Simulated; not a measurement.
What PBE and r²SCAN cost for YbGa

The system is a crystal of composition YbGa. A relaxation of cell and atoms at the r²SCAN level (2 atoms, 10×10×8 k mesh) finished in 24 s, on 8 threads of an Arm Neoverse V2. Every run below took under a minute.

Starting cell: 2 atoms, space group P4/mmm, edges of 3.284, 3.284 and 4.304 Å, angles of 90°, 23.20 Å³ per atom. Relaxations of cell and atoms, computed with an electronic-structure code. Settings: no spin polarisation.

Method  Basis        k mesh    Relaxed volume (Å³/atom)  Gap (eV)  Wall time  Hardware                          Notes
PBE     PAW, 420 eV  10×10×8   23.28                     none      47 s       2 threads, Arm Neoverse V1
PBEsol  PAW, 420 eV  12×12×10  21.85                     none      30 s       2 threads, AMD EPYC 9R45 (Zen 5)
r²SCAN  PAW, 500 eV  10×10×8   22.56                     none      24 s       8 threads, Arm Neoverse V2        also fields on a grid

No ratio to PBE is drawn for r²SCAN, since the runs differ in hardware and settings.

The r²SCAN run was launched with:
    dft run input.yaml --threads 8 --pin off --max-ram 14336MiB --backend cpu --events-out ev --progress --plain --runs-dir out

Times are wall-clock times, each measured once on a host shared with other jobs, which makes it rough. The times of the program are those of a development build of December 2026. Results belong to these settings; their convergence is not shown here.
